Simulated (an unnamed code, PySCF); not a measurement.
InH3S3: results and run times by method

InH3S3 has 7 atoms, and is taken here with a charge of +1 and with spin multiplicity 2.

Neighbour distances: In–S 2.38 Å, S–H 1.34 Å. Single points with forces, run with the unnamed code. Settings: def2-TZVPD (221 functions); unrestricted; core potential. Each one ran with 4 threads of an Intel Xeon Platinum 8488C (Sapphire Rapids).

Method          Energy (hartree)  Wall time
LDA             −1381.88522       19 s
r²SCAN0-D3(BJ)  −1386.26058       67 s

Another geometry was used too. Neighbour distances: In–S 2.37 to 2.38 Å, S–H 1.34 Å. Single point, computed with PySCF 2.14.0. Settings: def2-TZVPP (218 functions); unrestricted; core potential; MP2 (19 frozen orbitals). Result: energy −1384.15295 hartree, correlation energy −0.77381 hartree.

The MP2/def2-TZVPP run was launched with:
    OMP_NUM_THREADS=1 python run.py

Each time is the wall time of a single run on a host shared with other jobs, which makes it rough. The times of the unnamed code are those of a development build of December 2026. Unless noted, its times include a search for a lower state from other starts. The results hold for the settings shown, and need not be converged.
